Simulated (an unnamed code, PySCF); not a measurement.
# ZrCl3: results and run times by method

ZrCl3 has 4 atoms, and is taken here as neutral and with spin multiplicity 2. A run at the CCSD(T)/def2-SVP level (85 basis functions) finished in 8.1 s in the unnamed code, on 1 thread of an AMD EPYC 9R45 (Zen 5).

Neighbour distances: Zr–Cl 2.35 Å. Single points, computed with the unnamed code. Settings: def2-SVP (85 functions); unrestricted; core potential. Each run used 1 thread of an AMD EPYC 9R45 (Zen 5).

| Method | Energy (hartree) | Correlation energy (hartree) | Wall time | Notes |
| --- | --- | --- | --- | --- |
| PBE | −1426.87675 | – | 6.9 s |  |
| SVWN5 | −1422.87187 | – | 0.82 s |  |
| r²SCAN | −1427.37631 | – | 4.8 s |  |
| HF | −1424.84294 | – | 2.2 s |  |
| B3LYP | −1427.48922 | – | 2.9 s |  |
| PBE0-D4 | −1426.97164 | – | 3.3 s |  |
| ωB97M-V | −1427.28886 | – | 16 s |  |
| B2PLYP | −1426.87414 | – | 4.5 s | 15 frozen orbitals |
| MP2 | −1425.44061 | −0.59767 | 4.2 s | 15 frozen orbitals |
| RPA@PBE | −1425.74807 | −0.95894 | 9.0 s | 15 frozen orbitals |
| CCSD(T) | −1425.49584 | −0.65290 | 8.1 s | 15 frozen orbitals |

No ratio to PBE is drawn for the higher levels, because of different settings or searches for a lower state. MP2 gives 92 % of the correlation energy of CCSD(T).

Another geometry was used too. Neighbour distances: Zr–Cl 2.33 Å. Single points, run with PySCF 2.14.0. Settings: unrestricted; density fitting; core potential. Each run used 2 threads of an AMD EPYC 7R43 (Zen 3).

| Method | Basis | Energy (hartree) | Correlation energy (hartree) | Notes |
| --- | --- | --- | --- | --- |
| PBE-D4 | def2-TZVPP (182 functions) | −1427.36842 | – |  |
| r²SCAN-D4 | def2-TZVPP (182 functions) | −1427.85433 | – |  |
| ωB97M-V | def2-TZVPP (182 functions) | −1427.76449 | – |  |
| B2PLYP | def2-TZVPP (182 functions) | −1427.44274 | – | 15 frozen orbitals |
| MP2 | def2-TZVPP (182 functions) | −1426.19373 | −0.87151 | 15 frozen orbitals |
| CCSD(T) | def2-SVP (85 functions) | −1425.49690 | −0.65560 | 15 frozen orbitals |

The CCSD(T)/def2-SVP (unnamed code) run was launched with `dft run job.yaml --threads 1 --pin off --max-ram 3480MiB --events-out events.jsonl --progress --plain --runs-dir runs`.

Each time is the wall time of a single run on a shared host, where other jobs can slow it. The unnamed code was a development build of December 2026, and later builds may differ in speed. Unless noted, its times include a search for a lower state from other starts. Results belong to these settings; their convergence is not shown here.
